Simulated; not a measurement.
# CH4NO: results and run times by method

CH4NO (SMILES N=C[OH2+]) has 7 atoms, and is taken here with a charge of +1 and with spin multiplicity 1. A run at the r²SCAN-D4/def2-SVP level (62 basis functions) took 1.2 s, on 2 threads of an Intel Xeon at 2.5 GHz (Skylake/Cascade Lake). Every run below took under ten seconds.

Neighbour distances include: C–O 1.47 Å, C–N 1.22 Å, O–H 0.98 to 0.99 Å, N–H 1.01 Å. Single points, computed with an electronic-structure code. Hardware for each run: 2 threads of an Intel Xeon at 2.5 GHz (Skylake/Cascade Lake).

| Method | Basis | Energy (hartree) | Wall time | Notes |
| --- | --- | --- | --- | --- |
| r²SCAN-D4 | def2-SVP (62 functions) | −169.92702 | 1.2 s | no search from other starts |
| HF | STO-3G (19 functions) | −167.03931 | 0.18 s |  |

No cost ratio is given, since the runs differ in settings.

The r²SCAN-D4/def2-SVP run was launched with `dft run input.yaml --threads 2 --pin off --max-ram 4350MiB --events-out events.jsonl --progress --plain --runs-dir runs`.

Times are wall-clock times, each measured once on a host shared with other jobs, which makes it rough. The times of the program are those of a development build of December 2026. Unless noted, its times include a search for a lower state from other starts. The results hold for the settings shown, and need not be converged.
